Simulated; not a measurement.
# C5H7NO: results and run times by method

C5H7NO (SMILES NC1=C(O)C=CC1) has 14 atoms, and is taken here as neutral and with spin multiplicity 1. A run at the CCSD(T)/def2-SVP level (133 basis functions) needed 60 s, on 2 threads of an Intel Xeon at 2.5 GHz (Skylake/Cascade Lake). Every run below took under five minutes.

Neighbour distances include: C–O 1.37 Å, C–N 1.39 Å, C–C 1.35 to 1.51 Å, O–H 0.96 Å. Single points, computed with an electronic-structure code. Each one ran with 2 threads of an Intel Xeon at 2.5 GHz (Skylake/Cascade Lake).
- MP2 (def2-TZVPP, 315 functions; 7 frozen orbitals): 39 s; energy −324.05544 hartree, correlation energy −1.24996 hartree
- CCSD(T) (def2-SVP, 133 functions; 7 frozen orbitals): 60 s; energy −323.53750 hartree, correlation energy −1.10121 hartree

No cost ratio is given, since the runs differ in settings.

Another geometry was used too. Neighbour distances include: C–O 1.38 Å, C–N 1.39 Å, C–C 1.34 to 1.50 Å, O–H 0.96 Å. Single point, computed with an electronic-structure code. Settings: def2-SVP (133 functions); no search from other starts. r²SCAN-D4 took 5.7 s on 2 threads of an Intel Xeon at 2.5 GHz (Skylake/Cascade Lake). Result: energy −324.25661 hartree, HOMO–LUMO gap 3.14 eV.

The CCSD(T)/def2-SVP run was launched with `dft run input.yaml --threads 2 --pin off --max-ram 5220MiB --events-out events.jsonl --progress --plain --runs-dir runs`.

Each time is the wall time of a single run on a shared host, where other jobs can slow it. The program was a development build of December 2026, and later builds may differ in speed. Unless noted, its times include a search for a lower state from other starts. Results belong to these settings; their convergence is not shown here.
